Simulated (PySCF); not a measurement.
# The cost of calculations on C5H9BF

C5H9BF (SMILES C=C[BH2-]C(C)=CF) has 16 atoms, and is taken here with a charge of −1 and with spin multiplicity 1. An NMR calculation at the B3LYP/pcSseg-1 level (164 basis functions) finished in 21 s in PySCF, on 1 thread of an Arm Neoverse N1. Every run below took under a minute.

Neighbour distances include: C–F 1.38 Å, C–C 1.32 to 1.51 Å, B–C 1.61 to 1.63 Å, C–H 1.08 to 1.09 Å. NMR calculation, run with PySCF 2.14.0 (with in-house routines). Settings: pcSseg-1 (164 functions); density fitting; continuum solvent, acetonitrile. B3LYP took 21 s on 1 thread of an Arm Neoverse N1. Result: mean C shielding 61.8 ppm, mean H shielding 28.22 ppm, HOMO–LUMO gap 6.64 eV.

Another geometry was used too. Neighbour distances include: C–F 1.41 Å, C–C 1.31 to 1.50 Å, B–C 1.62 to 1.63 Å, C–H 1.08 to 1.09 Å. NMR calculation, computed with PySCF 2.14.0 (with in-house routines). Settings: pcSseg-1 (164 functions); density fitting; continuum solvent, benzene. CAM-B3LYP took 38 s on 1 thread of an Arm Neoverse N1. Result: mean C shielding 64.3 ppm, mean H shielding 28.25 ppm, HOMO–LUMO gap 9.54 eV.

Times are wall-clock times, each measured once on a shared host, where other jobs can slow it. Results belong to these settings; their convergence is not shown here.
